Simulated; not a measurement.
The cost of calculations on Si2H3OCl2F

Si2H3OCl2F (SMILES O[SiH](F)[SiH](Cl)Cl) has 9 atoms, and is taken here as neutral and with spin multiplicity 1. A run at the CCSD(T)/def2-TZVPP level (272 basis functions) needed 4.3 min, on 4 threads of an Arm Neoverse V1.

Neighbour distances include: Si–Cl 2.05 to 2.06 Å, Si–Si 2.35 Å, Si–F 1.60 Å, Si–O 1.63 Å. Single points, run with an electronic-structure code. Each one ran with 4 threads of an Arm Neoverse V1.

Method     Basis                       Energy (hartree)  Correlation energy (hartree)  HOMO–LUMO gap (eV)  Dipole (D)  Wall time  Notes
PBE-D4     def2-TZVPP (272 functions)  −1675.76809       –                             5.19                0.31        3.2 s      also forces
r²SCAN-D4  def2-TZVPP (272 functions)  −1676.42564       –                             5.75                0.32        6.5 s      also forces
PBE0-D4    def2-TZVPP (272 functions)  −1675.89780       –                             7.29                –           4.7 s
ωB97M-V    def2-TZVPP (272 functions)  −1676.48200       –                             11.16               0.35        16 s       also forces
ωB97X-V    def2-TZVPP (272 functions)  −1676.32305       –                             11.66               –           11 s
B2PLYP     def2-TZVPP (272 functions)  −1676.01223       –                             –                   –           7.5 s      22 frozen orbitals
MP2        def2-QZVPP (484 functions)  −1674.52686       −1.20045                      –                   –           25 s       22 frozen orbitals
CCSD(T)    def2-TZVPP (272 functions)  −1674.46625       −1.19221                      –                   –           4.3 min    22 frozen orbitals

With matching settings and hardware, r²SCAN-D4/def2-TZVPP took about 2.1 times as long as PBE-D4/def2-TZVPP, and ωB97M-V/def2-TZVPP about 4.9 times. No ratio to PBE-D4/def2-TZVPP is drawn for the other higher levels, since the runs differ in settings.

The CCSD(T)/def2-TZVPP run was launched with:
    dft run in.yaml --threads 4 --pin off --events-out ev --progress --plain --max-ram 10444MiB

Times are wall-clock times, each measured once on a host shared with other jobs, which makes it rough. The times of the program are those of a development build of December 2026. Unless noted, its times include a search for a lower state from other starts. Results belong to these settings; their convergence is not shown here.
